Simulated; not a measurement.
# NaLiV2O6 at 2 levels of theory: results, times and hardware

The system is a crystal of composition NaLiV2O6. A run at the r²SCAN level (20 atoms, 4×4×5 k mesh) finished in 2.1 min, on 1 thread of an Arm Neoverse V2. Every run below took under five minutes.

Cell: 20 atoms, space group C2/c, edges of 7.319, 7.319 and 5.938 Å, angles of 106.8°, 106.8° and 85.6°, 14.58 Å³ per atom. Single points with forces, stress, populations and field gradients, computed with an electronic-structure code. Settings: a 4×4×5 k mesh; no spin polarisation. Each run used 1 thread of an Arm Neoverse V2.

| Method | Basis | Gap (eV) | Pressure (GPa) | Largest force (eV/Å) | Wall time |
| --- | --- | --- | --- | --- | --- |
| PBE | PAW, 420 eV | 2.96 | −3.6 | 0.934 | 56 s |
| r²SCAN | PAW, 500 eV | 3.27 | −7.2 | 1.393 | 2.1 min |

No ratio is drawn from the two times, since the runs differ in settings. The forces show that the atoms are well away from equilibrium.

The r²SCAN run was launched with `dft run input.yaml --threads 1 --pin off --max-ram 2560MiB --backend cpu --events-out ev --progress --plain --runs-dir out`.

Each time is the wall time of a single run on a shared host, where other jobs can slow it. The times of the program are those of a development build of December 2026. Gaps are read on the k mesh, which can miss the band edges. The results hold for the settings shown, and need not be converged.
